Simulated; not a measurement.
# C7H12O3 at 11 levels of theory: results, times and hardware

C7H12O3 (SMILES COC(O)=CC(=O)C(C)C) has 22 atoms, and is taken here as neutral and with spin multiplicity 1. A run at the CCSD(T)/def2-TZVPP level (478 basis functions) needed 51 s, on one NVIDIA H100 GPU and 4 threads of an AMD EPYC 7R13 (Zen 3). Every run below took under a minute.

Neighbour distances: C–O 1.22 to 1.42 Å, C–C 1.35 to 1.53 Å, O–H 0.96 Å, C–H 1.09 Å. Single points, run with an electronic-structure code. Each one ran with one NVIDIA H100 GPU and 4 threads of an AMD EPYC 7R13 (Zen 3).

| Method | Basis | Energy (hartree) | Correlation energy (hartree) | HOMO–LUMO gap (eV) | Dipole (D) | Wall time | Notes |
| --- | --- | --- | --- | --- | --- | --- | --- |
| LDA | def2-TZVPP (478 functions) | −495.67285 | – | 3.41 | – | 3.8 s |  |
| revPBE-D4 | def2-TZVPP (478 functions) | −499.72696 | – | 3.51 | – | 2.7 s |  |
| B97M-V | def2-TZVPP (478 functions) | −499.76809 | – | 4.26 | – | 4.9 s |  |
| r²SCAN-D4 | def2-TZVPP (478 functions) | −499.55439 | – | 3.96 | 5.63 | 3.2 s | also forces |
| HSE06-D4 | def2-TZVPP (478 functions) | −499.23797 | – | 5.30 | – | 4.0 s |  |
| PBE0-D4 | def2-TZVPP (478 functions) | −499.26534 | – | 6.08 | – | 3.5 s |  |
| ωB97X-V | def2-TZVPP (478 functions) | −499.67097 | – | 10.53 | – | 4.5 s |  |
| PBE-QIDH | def2-TZVPP (478 functions) | −499.17575 | – | – | – | 4.7 s | 10 frozen orbitals |
| MP2 | def2-QZVPP (930 functions) | −498.84963 | −1.99930 | – | – | 7.5 s | 10 frozen orbitals |
| RPA@PBE | def2-TZVPP (478 functions) | −499.69438 | −2.97931 | – | – | 3.3 s | 10 frozen orbitals |
| CCSD(T) | def2-TZVPP (478 functions) | −498.83411 | −2.00607 | – | – | 51 s | 10 frozen orbitals |

No ratio to LDA/def2-TZVPP is drawn for the higher levels, because of different settings or a GPU on a shared host.

The CCSD(T)/def2-TZVPP run was launched with `dft run in.yaml --threads 4 --pin off --events-out ev --progress --plain --max-ram 46080MiB --backend cuda --devices 0, --max-vram 37GiB`.

Times are wall-clock times, each measured once on a shared host, where other jobs can slow it. Other jobs may have used the GPU too. The program was a development build of December 2026, and later builds may differ in speed. Unless noted, its times include a search for a lower state from other starts. The results hold for the settings shown, and need not be converged.
